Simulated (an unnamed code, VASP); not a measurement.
# How long does r²SCAN take for NaBC4O8?

The system is a periodic cell of composition NaBC4O8. A run at the r²SCAN level (28 atoms, 5×5×4 k mesh) finished in 3.6 min in the unnamed code, on 1 thread of an Arm Neoverse V1.

Cell: 28 atoms, space group Cmcm, edges of 6.691, 6.691 and 8.040 Å, angles of 90°, 90° and 102.6°, 12.55 Å³ per atom. Single points with forces, stress, populations, fields on a grid and field gradients, computed with the unnamed code. Settings: a 5×5×4 k mesh; no spin polarisation. Each one ran with 1 thread of an Arm Neoverse V1.

| Method | Basis | Gap (eV) | Pressure (GPa) | Largest force (eV/Å) | Wall time |
| --- | --- | --- | --- | --- | --- |
| PBE | PAW, 420 eV | 3.56 | −0.8 | 0.433 | 2.2 min |
| r²SCAN | PAW, 500 eV | 4.01 | −4.6 | 1.153 | 3.6 min |

No ratio is drawn from the two times, since the runs differ in settings.

The cell is the same as above. Single point with forces, stress and field gradients, run with VASP 6.6.1. Settings: plane waves to 580 eV with PAW (B, C, Na_pv, O); a 5×5×4 k mesh; no spin polarisation. r²SCAN result: gap 3.99 eV, pressure −3.6 GPa, largest force 0.620 eV/Å.

The forces show that the atoms are well away from equilibrium.

The r²SCAN (unnamed code) run was launched with `dft run input.yaml --threads 1 --pin off --max-ram 2560MiB --backend cpu --events-out ev --progress --plain --runs-dir out`.

Times are wall-clock times, each measured once on a shared host, where other jobs can slow it. The unnamed code was a development build of December 2026, and later builds may differ in speed. Gaps are read on the k mesh, which can miss the band edges. Results belong to these settings; their convergence is not shown here.
